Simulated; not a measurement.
C4H10OP2: results and run times by method

C4H10OP2 (SMILES PP1CCOCC1) has 17 atoms, and is taken here as neutral and with spin multiplicity 1. A run at the CCSD(T)/def2-SVP level (156 basis functions) took 30 s, on 4 threads of an Arm Neoverse V2.

Neighbour distances include: P–P 2.25 Å, C–P 1.87 Å, C–O 1.40 Å, C–C 1.52 Å. Single points, run with an electronic-structure code. Each run used 4 threads of an Arm Neoverse V2.

Method   Basis                       Energy (hartree)  Correlation energy (hartree)  Wall time  Notes
MP2      def2-TZVPP (379 functions)  −914.95600        −1.22832                      9.9 s      15 frozen orbitals
CCSD(T)  def2-SVP (156 functions)    −914.32829        −1.09975                      30 s       15 frozen orbitals

No cost ratio is given, since the runs differ in settings.

Another geometry was used too. Neighbour distances include: P–P 2.17 Å, C–P 1.87 to 1.88 Å, C–O 1.41 Å, C–C 1.52 Å. Single point, run with an electronic-structure code. Settings: def2-SVP (156 functions); no search from other starts. r²SCAN-D4 took 2.0 s on 4 threads of an Arm Neoverse V2. Result: energy −915.78388 hartree.

The CCSD(T)/def2-SVP run was launched with:
    dft run input.yaml --threads 4 --pin off --max-ram 7830MiB --events-out events.jsonl --progress --plain --runs-dir runs

Times are wall-clock times, each measured once on a host shared with other jobs, which makes it rough. The program was a development build of December 2026, and later builds may differ in speed. Unless noted, its times include a search for a lower state from other starts. The results hold for the settings shown, and need not be converged.
